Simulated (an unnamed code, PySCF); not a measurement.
# The cost of calculations on TiN4H9F

TiN4H9F has 15 atoms, and is taken here as neutral and with spin multiplicity 1.

Neighbour distances: Ti–F 1.83 Å, Ti–N 1.88 to 2.25 Å, N–H 1.02 Å. Single points, computed with the unnamed code. Settings: def2-TZVPP.

| Method | Energy (hartree) | Dipole (D) | Wall time | Hardware | Notes |
| --- | --- | --- | --- | --- | --- |
| LDA | −1169.58417 | 3.36 | 1.6 s | 8 threads, Intel Xeon Platinum 8488C (Sapphire Rapids) | also forces |
| PBE-D4 | −1173.50903 | 3.34 | 2.1 s | 8 threads, Intel Xeon Platinum 8488C (Sapphire Rapids) | also forces |
| B97M-V | −1173.78824 | 3.38 | 6.2 s | 8 threads, Intel Xeon Platinum 8488C (Sapphire Rapids) | also forces |
| r²SCAN-D4 | −1173.89305 | 3.43 | 3.2 s | 8 threads, Intel Xeon Platinum 8488C (Sapphire Rapids) | also forces |
| B3LYP-D4 | −1174.11866 | 3.43 | 4.0 s | 8 threads, Intel Xeon Platinum 8488C (Sapphire Rapids) | also forces |
| PBE0-D4 | −1173.51898 | 3.46 | 3.9 s | 8 threads, Intel Xeon Platinum 8488C (Sapphire Rapids) | also forces |
| ωB97M-V | −1173.88277 | 3.44 | 8.0 s | 8 threads, Intel Xeon Platinum 8488C (Sapphire Rapids) | also forces |
| B2PLYP | −1173.68089 | – | 7.1 s | 8 threads, Intel Xeon Platinum 8488C (Sapphire Rapids) |  |
| MP2 | −1172.77568 | – | 3.8 s | 8 threads, Intel Xeon Platinum 8488C (Sapphire Rapids) |  |
| CCSD(T) | −1172.87561 | – | 5.3 min | 8 threads, Intel Xeon 6975P-C (Granite Rapids) |  |

With matching settings and hardware, r²SCAN-D4 took about 1.5 times as long as PBE-D4, and ωB97M-V about 3.9 times. No ratio to PBE-D4 is drawn for B2PLYP, MP2 or CCSD(T), since the runs differ in hardware or settings.

Neighbour distances: Ti–F 1.83 Å, Ti–N 1.88 to 2.25 Å, N–H 1.02 Å. Single points, computed with PySCF 2.14.0. Settings: density fitting. Each run used 4 threads of an Intel Xeon 6975P-C (Granite Rapids).

| Method | Basis | Energy (hartree) | Correlation energy (hartree) | HOMO–LUMO gap (eV) | Dipole (D) | Notes |
| --- | --- | --- | --- | --- | --- | --- |
| PBE-D4 | def2-TZVPP (345 functions) | −1173.50915 | – | 3.28 | 3.34 |  |
| r²SCAN-D4 | def2-TZVPP (345 functions) | −1173.89328 | – | 3.67 | 3.42 |  |
| B3LYP-D4 | def2-TZVPP (345 functions) | −1174.11875 | – | 5.21 | 3.42 |  |
| PBE-QIDH | def2-TZVPP (345 functions) | −1173.35507 | – | – | – | 10 frozen orbitals |
| MP2 | def2-TZVPP (345 functions) | −1172.77532 | −1.58796 | – | – | 10 frozen orbitals |
| CCSD(T) | def2-SVP (146 functions) | −1171.96294 | −1.30308 | – | – | 10 frozen orbitals |

The CCSD(T)/def2-SVP run was launched with `python input.py`.

Each time is the wall time of a single run on a shared host, where other jobs can slow it. The times of the unnamed code are those of a development build of December 2026. Unless noted, its times include a search for a lower state from other starts. Results belong to these settings; their convergence is not shown here.
